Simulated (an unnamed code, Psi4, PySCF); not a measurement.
# SiBr2Cl2 at 16 levels of theory: results, times and hardware

SiBr2Cl2 (SMILES Cl[Si](Cl)(Br)Br) has 5 atoms, and is taken here as neutral and with spin multiplicity 1. A run at the CCSD(T)/def2-TZVPP level (222 basis functions) finished in 2.7 min in the unnamed code, on 4 threads of an Arm Neoverse V2.

Neighbour distances: Si–Br 2.19 Å, Si–Cl 2.03 Å. Single points, run with the unnamed code. Hardware for each run: 4 threads of an Arm Neoverse V2.

| Method | Basis | Energy (hartree) | Correlation energy (hartree) | HOMO–LUMO gap (eV) | Dipole (D) | Wall time | Notes |
| --- | --- | --- | --- | --- | --- | --- | --- |
| LDA | def2-TZVPP (222 functions) | −6347.22013 | – | 5.28 | – | 1.1 s |  |
| revPBE-D4 | def2-TZVPP (222 functions) | −6357.79261 | – | 5.44 | – | 1.7 s |  |
| B97M-V | def2-TZVPP (222 functions) | −6357.21282 | – | 6.23 | – | 8.0 s |  |
| r²SCAN-D4 | def2-TZVPP (222 functions) | −6358.33937 | – | 6.06 | 0.09 | 5.5 s | also forces |
| HF | aug-pcseg-2 (268 functions) | −6353.04981 | – | – | 0.09 | 8.0 s | also forces |
| HSE06-D4 | def2-TZVPP (222 functions) | −6357.42870 | – | 6.85 | – | 4.2 s |  |
| PBE0-D4 | def2-TZVPP (222 functions) | −6357.44150 | – | 7.62 | – | 4.0 s |  |
| ωB97X-V | def2-TZVPP (222 functions) | −6357.79465 | – | 12.18 | – | 9.0 s |  |
| PBE-QIDH | def2-TZVPP (222 functions) | −6356.56735 | – | – | – | 6.0 s | 33 frozen orbitals |
| MP2 | def2-TZVPD (249 functions) | −6354.04511 | −1.03569 | – | – | 13 s | 33 frozen orbitals; also forces |
| RPA@PBE | def2-TZVPP (222 functions) | −6354.53263 | −1.59423 | – | – | 3.9 s | 33 frozen orbitals |
| CCSD(T) | def2-TZVPP (222 functions) | −6354.12513 | −1.11704 | – | – | 2.7 min | 33 frozen orbitals |

At the same numerical settings on the same kind of machine, PBE-QIDH/def2-TZVPP took about 5.7 times as long as LDA/def2-TZVPP, RPA@PBE/def2-TZVPP about 3.7 times and CCSD(T)/def2-TZVPP about 150 times. No ratio to LDA/def2-TZVPP is drawn for r²SCAN-D4/def2-TZVPP or MP2/def2-TZVPD, since the runs differ in settings.

Another geometry was used too. Neighbour distances: Si–Br 2.19 Å, Si–Cl 2.02 to 2.03 Å. Single points, run with Psi4 1.11. Settings: density fitting. Each one ran with 2 threads of an Intel Xeon at 2.5 GHz (Skylake/Cascade Lake).

| Method | Basis | Energy (hartree) | Correlation energy (hartree) | HOMO–LUMO gap (eV) | Dipole (D) | Notes |
| --- | --- | --- | --- | --- | --- | --- |
| PBE-D4 | def2-TZVPP (222 functions) | −6357.16246 | – | 5.39 | 0.12 |  |
| r²SCAN-D4 | def2-TZVPP (222 functions) | −6358.33951 | – | 6.06 | 0.10 |  |
| B3LYP-D4 | def2-TZVPP (222 functions) | −6358.55960 | – | 7.08 | 0.11 |  |
| MP2 | def2-QZVPP (388 functions) | −6354.86479 | −1.72400 | – | – | 33 frozen orbitals; density fitting for correlation |

No ratio to PBE-D4/def2-TZVPP is drawn for r²SCAN-D4/def2-TZVPP, B3LYP-D4/def2-TZVPP or MP2/def2-QZVPP, since the runs differ in settings.

Another geometry was used too. Neighbour distances: Si–Br 2.20 Å, Si–Cl 2.01 Å. Single points, computed with PySCF 2.14.0. Hardware for each run: 1 thread of an Intel Xeon at 2.7 GHz.

| Method | Basis | Energy (hartree) | Correlation energy (hartree) | HOMO–LUMO gap (eV) | Dipole (D) | Notes |
| --- | --- | --- | --- | --- | --- | --- |
| SVWN5 | cc-pVDZ (108 functions) | −6347.14830 | – | 5.15 | 0.22 | also forces |
| HF | def2-SVP (118 functions) | −6351.94862 | – | 14.71 | 0.39 | also forces |
| PBE0 | def2-SVP (118 functions) | −6356.37986 | – | 7.67 | 0.32 | also forces |
| CCSD(T) | 3-21G (83 functions) | −6322.45124 | −0.23577 | – | – | 33 frozen orbitals |

The CCSD(T)/def2-TZVPP run was launched with `dft run in.yaml --threads 4 --pin off --events-out ev --progress --plain --max-ram 10444MiB`.

Times are wall-clock times, each measured once on a host shared with other jobs, which makes it rough. The times of the unnamed code are those of a development build of December 2026. Unless noted, its times include a search for a lower state from other starts. Results belong to these settings; their convergence is not shown here.
